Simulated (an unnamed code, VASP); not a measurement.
GeSeO at 5 levels of theory: results, times and hardware

The system is a slab of composition GeSeO. A run at the HSE06 level (3 atoms, 6×6×1 k mesh) needed 47 s in the unnamed code, on 4 threads of an Arm Neoverse V2.

Cell: 3 atoms, edges of 3.247, 3.247 and 28.841 Å, angles of 90°, 90° and 120°. Single points with forces and stress, computed with the unnamed code. Settings: no spin polarisation. Hardware for each run: 4 threads of an Arm Neoverse V2.

Method  Basis        k mesh   Gap (eV)  Largest force (eV/Å)  Wall time  Notes
PBE     PAW, 420 eV  6×6×1    none      0.883                 1.3 s
r²SCAN  PAW, 500 eV  12×12×1  none      0.001                 11 s       also bands on a path and fields on a grid
HSE06   PAW, 420 eV  6×6×1    none      0.216                 47 s
PBE0    PAW, 420 eV  6×6×1    none      0.593                 93 s       also fields on a grid

On like hardware and at like settings, HSE06 took about 38 times as long as PBE. No ratio to PBE is drawn for r²SCAN or PBE0, since the runs differ in settings.

The cell is the same as above. Single points with forces and stress, computed with VASP 6.6.1. Settings: plane waves to 520 eV with PAW (Ge_d, O, Se); no spin polarisation.

Method  k mesh   Gap (eV)  Largest force (eV/Å)  Hardware                                                Notes
PBE     12×12×1  none      0.566                 1 MPI rank, Intel Xeon Platinum 8559C (Emerald Rapids)  also fields on a grid
r²SCAN  12×12×1  none      0.026                 1 MPI rank, Intel Xeon Platinum 8259CL (Cascade Lake)
HSE06   6×6×1    none      0.251                 1 MPI rank, AMD EPYC (Zen 5)

The starting cell is the same as above. Relaxation of the atoms and part of the cell, computed with the unnamed code. Settings: plane waves to 420 eV with PAW; a 6×6×1 k mesh; no spin polarisation. HSE06 took 6.2 min on 4 threads of an Arm Neoverse V2. Result: no gap.

Another structure of this composition, at the start: 3 atoms, edges of 3.254, 3.254 and 28.841 Å, angles of 90°, 90° and 120°. Relaxations of the atoms and part of the cell, computed with the unnamed code. Settings: a 12×12×1 k mesh; no spin polarisation. Each run used 4 threads of an Arm Neoverse V2.

Method  Basis        Gap (eV)  Wall time
PBEsol  PAW, 420 eV  none      17 s
r²SCAN  PAW, 500 eV  none      37 s

No ratio is drawn from the two times, since the runs differ in settings.

The HSE06 (unnamed code, single point) run was launched with:
    dft run input.yaml --threads 4 --pin off --max-ram 4608MiB --backend cpu --events-out ev --progress --plain --runs-dir out

Times are wall-clock times, each measured once on a host shared with other jobs, which makes it rough. The unnamed code was a development build of December 2026, and later builds may differ in speed. The results hold for the settings shown, and need not be converged.
